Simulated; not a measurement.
# C4H6CrS4: results and run times by method

C4H6CrS4 has 15 atoms, and is taken here with a charge of +1 and with spin multiplicity 2. A run at the r²SCAN-D4/def2-SVP level (189 basis functions) took 63 s, on 8 threads of an Arm Neoverse V2. Every run below took under five minutes.

Neighbour distances include: Cr–S 2.25 to 2.28 Å, Cr–C 2.58 to 2.59 Å, C–S 1.69 to 1.71 Å, C–C 1.47 Å. Single points, run with an electronic-structure code. Settings: unrestricted. Each one ran with 8 threads of an Arm Neoverse V2.

| Method | Basis | Energy (hartree) | Wall time | Notes |
| --- | --- | --- | --- | --- |
| r²SCAN-D4 | def2-SVP (189 functions) | −2792.13547 | 63 s | no search from other starts |
| HF | STO-3G (80 functions) | −2758.17874 | 30 s |  |

No cost ratio is given, since the runs differ in settings. ⟨S²⟩ of the unrestricted determinant reaches 2.83, against 0.75 for a pure spin state.

The r²SCAN-D4/def2-SVP run was launched with `dft run input.yaml --threads 8 --pin off --max-ram 27840MiB --events-out events.jsonl --progress --plain --runs-dir runs`.

Times are wall-clock times, each measured once on a host shared with other jobs, which makes it rough. The program was a development build of December 2026, and later builds may differ in speed. Unless noted, its times include a search for a lower state from other starts. Results belong to these settings; their convergence is not shown here.
